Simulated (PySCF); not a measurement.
# YbH3S3 at 2 levels of theory: results, times and hardware

YbH3S3 has 7 atoms, and is taken here with a charge of −1 and with spin multiplicity 1. A run at the B3LYP level (100 basis functions) needed 11 s in PySCF, on 2 threads of an Arm Neoverse V1, building on an earlier run. Every run below took under a minute.

Neighbour distances: Yb–S 2.78 Å, S–H 1.35 Å. Single points with forces, computed with PySCF 2.14.0. Settings: Yb lcecp-0-SVP with ECP60, S def2-SVP, H def2-SVP (100 functions); density fitting; 14 f electrons in the core, outside the multiplicity; started from an earlier run. Hardware for each run: 2 threads of an Arm Neoverse V1.

| Method | Energy (hartree) | HOMO–LUMO gap (eV) | Wall time |
| --- | --- | --- | --- |
| PBE | −1228.69137 | 3.35 | 12 s |
| B3LYP | −1229.28049 | 4.59 | 11 s |

No cost ratio is given, because of a start from an earlier run.

The B3LYP run was launched with `OMP_NUM_THREADS=2 python run.py`.

Each time is the wall time of a single run on a shared host, where other jobs can slow it. The results hold for the settings shown, and need not be converged.
